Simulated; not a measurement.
# The cost of calculations on CSi2

CSi2 has 3 atoms, and is taken here as neutral and with spin multiplicity 3, which need not be its ground state. A run at the CCSD(T)/cc-pVDZ level (50 basis functions) needed 54 s, on 1 thread of an Arm Neoverse V1. Every run below took under a minute.

Neighbour distances: Si–Si 2.29 Å, Si–C 1.76 to 1.82 Å. Single points, computed with an electronic-structure code.

| Method | Basis | Energy (hartree) | Correlation energy (hartree) | Dipole (D) | Wall time | Hardware | Notes |
| --- | --- | --- | --- | --- | --- | --- | --- |
| PBE | cc-pVTZ (98 functions) | −616.59776 | – | – | 15 s | 1 × NVIDIA H100 + 2 threads, AMD EPYC 7R13 (Zen 3) | unrestricted |
| revPBE | cc-pVTZ (98 functions) | −616.81423 | – | – | 3.4 s | 1 × NVIDIA H100 + 2 threads, AMD EPYC 7R13 (Zen 3) | unrestricted |
| r²SCAN | cc-pVTZ (98 functions) | −616.85991 | – | 1.84 | 6.0 s | 1 × NVIDIA H100 + 2 threads, AMD EPYC 7R13 (Zen 3) | unrestricted; also forces |
| HF | cc-pVTZ (98 functions) | −615.58344 | – | – | 7.5 s | 1 thread, AMD EPYC 7R13 (Zen 3) | unrestricted |
| B3LYP | cc-pVTZ (98 functions) | −616.96652 | – | – | 3.1 s | 1 × NVIDIA H100 + 2 threads, AMD EPYC 7R13 (Zen 3) | unrestricted |
| PBE0 | cc-pVTZ (98 functions) | −616.64074 | – | 1.90 | 4.7 s | 1 × NVIDIA H100 + 2 threads, AMD EPYC 7R13 (Zen 3) | unrestricted; also forces |
| ωB97M-V | cc-pVTZ (98 functions) | −616.88362 | – | 2.11 | 4.0 s | 1 × NVIDIA H100 + 2 threads, AMD EPYC 7R13 (Zen 3) | unrestricted; also forces |
| B2PLYP | cc-pVTZ (98 functions) | −616.66142 | – | – | 10 s | 1 × NVIDIA H100 + 2 threads, AMD EPYC 7R13 (Zen 3) | 11 frozen orbitals; unrestricted |
| RPA@PBE | cc-pVTZ (98 functions) | −616.12211 | −0.58100 | – | 11 s | 1 × NVIDIA H100 + 2 threads, AMD EPYC 7R13 (Zen 3) | 11 frozen orbitals; unrestricted |
| CCSD(T) | cc-pVDZ (50 functions) | −615.87858 | −0.33853 | – | 54 s | 1 thread, Arm Neoverse V1 | no frozen orbitals; restricted open-shell |

No ratio to PBE/cc-pVTZ is drawn for the higher levels, because of different hardware or settings or searches for a lower state. The T1 diagnostic reaches 0.086, so coupled cluster is less dependable here than usual.

Another geometry was used too. Neighbour distances: Si–Si 2.33 Å, Si–C 1.81 to 1.82 Å. The geometry need not be a minimum. Single points, computed with an electronic-structure code. Settings: cc-pVDZ (50 functions). Each one ran with 1 thread of an Arm Neoverse V1.

| Method | Energy (hartree) | Correlation energy (hartree) | Wall time | Notes |
| --- | --- | --- | --- | --- |
| PBE | −616.56646 | – | 8.5 s | unrestricted |
| MP2 | −615.80138 | −0.25161 | 5.5 s | 11 frozen orbitals; unrestricted |
| SC-NEVPT2(8,6) | −615.80785 | – | 0.93 s | frozen core; restricted open-shell; no search from other starts; density fitting |

No ratio to PBE is drawn for MP2 or SC-NEVPT2(8,6), because of different settings or searches for a lower state.

The CCSD(T)/cc-pVDZ run was launched with `dft run in.yaml --threads 1 --pin off --events-out ev --progress --plain --max-ram 2393MiB`.

Times are wall-clock times, each measured once on a host shared with other jobs, which makes it rough. Other jobs may have used the GPU too. The program was a development build of December 2026, and later builds may differ in speed. Unless noted, its times include a search for a lower state from other starts. The results hold for the settings shown, and need not be converged.
